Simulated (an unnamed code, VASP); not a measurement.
# How long does r²SCAN take for Ba2GeSe4?

The system is a crystal of composition Ba2GeSe4. A relaxation of cell and atoms at the r²SCAN+rVV10 level (7 atoms, 4×4×6 k mesh) finished in 2.5 min in the unnamed code, on 4 threads of an Arm Neoverse V1.

Starting cell: 7 atoms, space group Cmmm, edges of 7.932, 7.932 and 4.058 Å, angles of 90°, 90° and 104.8°, 35.26 Å³ per atom. Relaxation of cell and atoms, run with the unnamed code. Further output: fields on a grid. Settings: plane waves to 500 eV with PAW; a 4×4×6 k mesh; no spin polarisation. r²SCAN+rVV10 took 2.5 min on 4 threads of an Arm Neoverse V1. Result: relaxed volume 35.93 Å³/atom, gap 0.12 eV.

The cell is the same as at the start above. Single point with forces and stress, computed with VASP 6.6.1. Settings: plane waves to 500 eV with PAW (Ba_sv, Ge_d, Se); a 4×4×6 k mesh; no spin polarisation. PBEsol result: no gap, pressure 0.5 GPa.

The r²SCAN+rVV10 run was launched with `dft run input.yaml --threads 4 --pin off --max-ram 4608MiB --backend cpu --events-out ev --progress --plain --runs-dir out`.

Each time is the wall time of a single run on a shared host, where other jobs can slow it. The times of the unnamed code are those of a development build of December 2026. Gaps are read on the k mesh, which can miss the band edges. Results belong to these settings; their convergence is not shown here.
